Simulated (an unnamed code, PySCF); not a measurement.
# Timings for C4H3NS: r²SCAN, CCSD(T) and more

C4H3NS (SMILES N#CCC=C=S) has 9 atoms, and is taken here as neutral and with spin multiplicity 1. A run at the CCSD(T)/def2-SVP level (103 basis functions) took 6.3 s in the unnamed code, on 2 threads of an Intel Xeon 6975P-C (Granite Rapids).

Neighbour distances: C–S 1.56 Å, C–N 1.16 Å, C–C 1.32 to 1.51 Å, C–H 1.10 Å. Single points, computed with the unnamed code. Each run used 2 threads of an Intel Xeon 6975P-C (Granite Rapids).

| Method | Basis | Energy (hartree) | Correlation energy (hartree) | Wall time | Notes |
| --- | --- | --- | --- | --- | --- |
| MP2 | def2-TZVPP (239 functions) | −606.20022 | −0.97580 | 5.4 s | 10 frozen orbitals |
| CCSD(T) | def2-SVP (103 functions) | −605.71736 | −0.86839 | 6.3 s | 10 frozen orbitals |

No ratio is drawn from the two times, since the runs differ in settings.

Another geometry was used too. Neighbour distances: C–S 1.56 Å, C–N 1.14 Å, C–C 1.30 to 1.51 Å, C–H 1.08 to 1.09 Å. TDDFT calculation with polarisability, computed with PySCF 2.14.0 (with in-house routines). Settings: def2-SVPD (151 functions); density fitting; PBE0 (6 singlets and 2 triplets). Result: lowest singlet excitation 2.44 eV, HOMO–LUMO gap 4.24 eV.

Neighbour distances: C–S 1.56 Å, C–N 1.14 Å, C–C 1.30 to 1.51 Å, C–H 1.08 to 1.09 Å. Single point, run with the unnamed code. Settings: def2-SVP (103 functions); no search from other starts. r²SCAN-D4 took 0.90 s on 2 threads of an Intel Xeon 6975P-C (Granite Rapids). Result: energy −606.67268 hartree.

The CCSD(T)/def2-SVP run was launched with `dft run input.yaml --threads 2 --pin off --max-ram 4350MiB --events-out events.jsonl --progress --plain --runs-dir runs`.

Each time is the wall time of a single run on a shared host, where other jobs can slow it. The unnamed code was a development build of December 2026, and later builds may differ in speed. Unless noted, its times include a search for a lower state from other starts. The results hold for the settings shown, and need not be converged.
